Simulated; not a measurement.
# Timings for Sn2Se2: PBE, CCSD(T) and more

Sn2Se2 has 4 atoms, and is taken here as neutral and with spin multiplicity 5, which need not be its ground state. A run at the CCSD(T)/def2-SVP level (116 basis functions) took 35 s, on 4 threads of an Arm Neoverse V1, building on an earlier run.

Neighbour distances: Sn–Se 2.72 Å. Single points, run with an electronic-structure code. Settings: unrestricted; no search from other starts; core potential; started from an earlier run. Each run used 4 threads of an Arm Neoverse V1.

| Method | Basis | Energy (hartree) | Correlation energy (hartree) | Wall time | Notes |
| --- | --- | --- | --- | --- | --- |
| PBE-D4 | def2-TZVP (196 functions) | −5231.03597 | – | 5.0 s |  |
| r²SCAN-D4 | def2-TZVP (196 functions) | −5231.88128 | – | 15 s |  |
| BHLYP-D4 | def2-TZVP (196 functions) | −5231.57954 | – | 46 s |  |
| LC-ωPBE | def2-TZVP (196 functions) | −5231.09467 | – | 26 s |  |
| PBE0-D4 | def2-TZVP (196 functions) | −5231.18766 | – | 16 s |  |
| MP2 | def2-TZVP (196 functions) | −5227.50947 | −1.06184 | 31 s | 26 frozen orbitals |
| CCSD(T) | def2-SVP (116 functions) | −5226.45796 | −0.62027 | 35 s | 26 frozen orbitals |

No ratio to PBE-D4/def2-TZVP is drawn for the higher levels, because of different settings or a start from an earlier run.

The CCSD(T)/def2-SVP run was launched with `dft run in.yaml --threads 4 --pin off --events-out ev --progress --plain --max-ram 4787MiB`.

Each time is the wall time of a single run on a host shared with other jobs, which makes it rough. The program was a development build of December 2026, and later builds may differ in speed. The results hold for the settings shown, and need not be converged.
